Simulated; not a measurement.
Timings for LiMg: PBE, full CI and more

LiMg has 2 atoms, and is taken here with a charge of −1 and with spin multiplicity 1. A run at the full CI/aug-cc-pVTZ level (96 basis functions) needed 2.0 min, on 1 thread of an Arm Neoverse V1.

Neighbour distances: Li–Mg 2.94 Å. Single points, run with an electronic-structure code. Settings: aug-cc-pVTZ (96 functions). Each run used 1 thread of an Arm Neoverse V1.

Method    Energy (hartree)  Correlation energy (hartree)  Wall time  Notes
PBE       −207.44250        –                             36 s       unrestricted
r²SCAN    −207.55141        –                             1.7 min    unrestricted; also forces
HF        −207.05091        –                             3.6 s      unrestricted
B3LYP     −207.61730        –                             32 s       unrestricted
PBE0      −207.46272        –                             4.0 s
ωB97M-V   −207.56017        –                             36 s       unrestricted; also forces
B2PLYP    −207.45239        –                             32 s       6 frozen orbitals; unrestricted
RPA@PBE   −207.16518        −0.13413                      59 s       6 frozen orbitals; unrestricted
CCSD(T)   −207.11148        −0.07531                      7.5 s      6 frozen orbitals; also forces
BCCD(T)   −207.11141        −0.07525                      2.8 s      6 frozen orbitals
CCSDT(Q)  −207.11266        −0.07650                      22 s       6 frozen orbitals
full CI   −207.11273        –                             2.0 min    6 frozen orbitals

On like hardware and at like settings, BCCD(T) took about 0.69 times as long as PBE0, CCSDT(Q) about 5.4 times and full CI about 29 times. A ratio under one can come from fewer iterations or a quieter host. No ratio to PBE0 is drawn for B2PLYP, RPA@PBE or CCSD(T), since the runs differ in settings. The highest filled level lies above zero in at least one run, where the extra charge is then held only by the finite basis. ⟨S²⟩ of the unrestricted determinant reaches 0.88, against 0.00 for a pure spin state. CCSDT(Q) lies 1.18 millihartree below CCSD(T). The T1 diagnostic reaches 0.059, so coupled cluster is less dependable here than usual.

The full CI run was launched with:
    dft run in.yaml --threads 1 --pin off --events-out ev --progress --plain --max-ram 2393MiB

Each time is the wall time of a single run on a host shared with other jobs, which makes it rough. The program was a development build of December 2026, and later builds may differ in speed. Unless noted, its times include a search for a lower state from other starts. Results belong to these settings; their convergence is not shown here.
